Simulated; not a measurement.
# The cost of calculations on C2H2NSi

C2H2NSi (SMILES [NH+]#CC=[Si]) has 6 atoms, and is taken here with a charge of +1 and with spin multiplicity 1. A run at the CCSD(T)/def2-TZVPP level (163 basis functions) took 59 s, on 2 threads of an AMD EPYC (Zen 3). Every run below took under five minutes.

Neighbour distances include: Si–C 1.76 Å, C–N 1.16 Å, C–C 1.36 Å, N–H 1.01 Å. Single points, run with an electronic-structure code. Hardware for each run: 2 threads of an AMD EPYC (Zen 3).

| Method | Basis | Energy (hartree) | Correlation energy (hartree) | HOMO–LUMO gap (eV) | Wall time | Notes |
| --- | --- | --- | --- | --- | --- | --- |
| PBE0 | def2-TZVPD (172 functions) | −421.07299 | – | 4.51 | 13 s | also forces |
| CCSD(T) | def2-TZVPP (163 functions) | −420.63047 | −0.62269 | – | 59 s | 8 frozen orbitals |

No cost ratio is given, since the runs differ in settings.

Another geometry was used too. Neighbour distances include: Si–C 1.82 Å, C–N 1.17 Å, C–C 1.33 Å, N–H 1.00 Å. Single point, computed with an electronic-structure code. Settings: def2-SVP (70 functions); no search from other starts. r²SCAN-D4 took 2.7 s on 2 threads of an AMD EPYC (Zen 3). Result: energy −420.99670 hartree.

The CCSD(T)/def2-TZVPP run was launched with `dft run input.yaml --threads 2 --pin off --max-ram 4350MiB --events-out events.jsonl --progress --plain --runs-dir runs`.

Each time is the wall time of a single run on a shared host, where other jobs can slow it. The program was a development build of December 2026, and later builds may differ in speed. Unless noted, its times include a search for a lower state from other starts. The results hold for the settings shown, and need not be converged.
